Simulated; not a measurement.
# Timings for Ga8BiSb7: PBEsol and r²SCAN

The system is a crystal of composition Ga8BiSb7. A run at the r²SCAN level (16 atoms, 6×6×6 k mesh) needed 91 s, on 4 threads of an Arm Neoverse V1.

Cell: 16 atoms, space group F-43m, edges of 8.681 Å, angles of 60°, 28.91 Å³ per atom. Single points with forces, stress, bands on a path and fields on a grid, run with an electronic-structure code. Settings: a 6×6×6 k mesh; no spin polarisation. Each one ran with 4 threads of an Arm Neoverse V1.
- PBEsol (plane waves to 420 eV with PAW): 47 s; no gap, pressure 0.0 GPa, largest force 0.002 eV/Å
- r²SCAN (plane waves to 500 eV with PAW): 91 s; gap 0.16 eV, pressure 0.5 GPa, largest force 0.009 eV/Å

No ratio is drawn from the two times, since the runs differ in settings.

The r²SCAN run was launched with `dft run input.yaml --threads 4 --pin off --max-ram 10240MiB --backend cpu --events-out ev --progress --plain --runs-dir out`.

Times are wall-clock times, each measured once on a shared host, where other jobs can slow it. The program was a development build of December 2026, and later builds may differ in speed. Gaps are read on the k mesh, which can miss the band edges. Results belong to these settings; their convergence is not shown here.
